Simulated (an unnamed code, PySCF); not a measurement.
# C2H8GeOSi2: results and run times by method

C2H8GeOSi2 (SMILES [SiH3]C#[C][GeH2][O][SiH3]) has 14 atoms, and is taken here as neutral and with spin multiplicity 1. A TDDFT calculation at the PBE0/def2-SVPD level (213 basis functions) finished in 44 s in PySCF, on 1 thread of an Arm Neoverse V1.

Neighbour distances include: Ge–O 1.74 Å, Ge–C 1.90 Å, Si–O 1.62 Å, Si–C 1.85 Å. TDDFT calculations with polarisability, run with PySCF 2.14.0 (with in-house routines). Settings: density fitting. Each one ran with 1 thread of an Arm Neoverse V1.
- OPBE (6-31G*, 126 functions; 3 singlets and 5 triplets; Tamm–Dancoff): 23 s; lowest singlet excitation 5.38 eV, HOMO–LUMO gap 5.32 eV
- PBE0 (def2-SVPD, 213 functions; 6 singlets and 2 triplets): 44 s; lowest singlet excitation 5.58 eV, HOMO–LUMO gap 7.29 eV

No ratio is drawn from the two times, since the runs differ in settings.

Neighbour distances include: Ge–O 1.74 Å, Ge–C 1.90 Å, Si–O 1.62 Å, Si–C 1.85 Å. Single point, run with the unnamed code. Settings: def2-SVP (150 functions); no search from other starts. r²SCAN-D4 result: energy −2811.51066 hartree.

The r²SCAN-D4/def2-SVP run was launched with `dft run input.yaml --threads 4 --pin off --max-ram 7830MiB --events-out events.jsonl --progress --plain --runs-dir runs`.

Each time is the wall time of a single run on a shared host, where other jobs can slow it. The results hold for the settings shown, and need not be converged.
